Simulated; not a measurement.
# How long does HSE06 take for RuIn15O24?

The system is a supercell of composition RuIn15O24 with a charge of −1 per cell. A run at the HSE06 level (40 atoms, 1×1×1 shifted k mesh) finished in 63 s, on 8 threads of an Arm Neoverse V2, building on an earlier run. Every run below took under five minutes.

Cell: 40 atoms, edges of 8.910 Å, angles of 109.5°, 13.61 Å³ per atom. Single points with forces, computed with an electronic-structure code. Settings: a 1×1×1 shifted k mesh; no spin polarisation. Hardware for each run: 8 threads of an Arm Neoverse V2.

| Method | Basis | Gap (eV) | Largest force (eV/Å) | Wall time | Notes |
| --- | --- | --- | --- | --- | --- |
| LDA | PAW (an earlier set), 420 eV | 0.67 | 0.324 | 4.3 s |  |
| PBE | PAW (an earlier set), 550 eV | 0.71 | 0.025 | 6.0 s |  |
| r²SCAN | PAW (an earlier set), 500 eV | 0.92 | 0.464 | 8.3 s |  |
| HSE06 | PAW (an earlier set), 420 eV | 1.79 | 0.731 | 63 s | started from an earlier run; also populations and analysis of states |

No ratio to PBE is drawn for r²SCAN or HSE06, since the runs differ in settings. The gap is 1.12 eV wider with HSE06 than with LDA.

The HSE06 run was launched with `dft run input.yaml --threads 8 --pin off --max-ram 18841MiB --backend cpu --events-out ev --progress --plain --runs-dir out`.

Times are wall-clock times, each measured once on a host shared with other jobs, which makes it rough. The program was a development build of December 2026, and later builds may differ in speed. Gaps lie between the cell's highest filled and lowest empty level on the k mesh. The 1×1×1 mesh is coarse, and a denser one would cost more. The results hold for the settings shown, and need not be converged.
